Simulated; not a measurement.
Timings for Ga2H6: PBE, PBE0 and more

Ga2H6 has 8 atoms, and is taken here as neutral and with spin multiplicity 3, which need not be its ground state. A run at the PBE0-D4/def2-TZVP level (132 basis functions) finished in 3.4 s, on 4 threads of an Arm Neoverse V2. Every run below took under ten seconds.

Neighbour distances: Ga–Ga 2.59 Å, Ga–H 1.55 to 1.75 Å. Single points, run with an electronic-structure code. Settings: def2-TZVP (132 functions); unrestricted; no search from other starts. Each one ran with 4 threads of an Arm Neoverse V2.

Method     Energy (hartree)  Wall time  Notes
PBE-D4     −3852.48505       3.2 s      started from an earlier run
r²SCAN-D4  −3853.05426       4.3 s      started from an earlier run
PBE0-D4    −3852.55200       3.4 s

No ratio to PBE-D4 is drawn for r²SCAN-D4 or PBE0-D4, because of different settings or a start from an earlier run.

The PBE0-D4 run was launched with:
    dft run in.yaml --threads 4 --pin off --events-out ev --progress --plain --max-ram 3916MiB

Times are wall-clock times, each measured once on a host shared with other jobs, which makes it rough. The program was a development build of December 2026, and later builds may differ in speed. The results hold for the settings shown, and need not be converged.
